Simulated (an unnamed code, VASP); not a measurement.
# Sc8H: results and run times by method

The system is a periodic cell of composition Sc8H. A relaxation of cell and atoms at the r²SCAN level (9 atoms, 4×4×4 k mesh) took 49 s in the unnamed code, on 2 threads of an Arm Neoverse V2.

Starting cell: 9 atoms, edges of 6.585 Å, angles of 120.3°, 120.3° and 89.4°, 22.31 Å³ per atom. Relaxation of cell and atoms, computed with the unnamed code. Settings: plane waves to 500 eV with PAW; a 4×4×4 k mesh; no spin polarisation. r²SCAN took 49 s on 2 threads of an Arm Neoverse V2. Result: relaxed volume 22.68 Å³/atom, no gap.

Another cell: 9 atoms, space group F-43m, edges of 6.575, 6.575 and 6.576 Å, angles of 60°, 22.33 Å³ per atom. Single point with forces and stress, run with VASP 6.6.1. Settings: plane waves to 520 eV with PAW (H, Sc_sv); a 4×4×4 k mesh; no spin polarisation; PBE. Result: no gap, pressure 0.2 GPa, largest force 0.030 eV/Å.

A busy host probably lengthened the run of PBE.

The r²SCAN run was launched with `dft run input.yaml --threads 2 --pin off --max-ram 5120MiB --backend cpu --events-out ev --progress --plain --runs-dir out`.

Each time is the wall time of a single run on a host shared with other jobs, which makes it rough. The unnamed code was a development build of December 2026, and later builds may differ in speed. The results hold for the settings shown, and need not be converged.
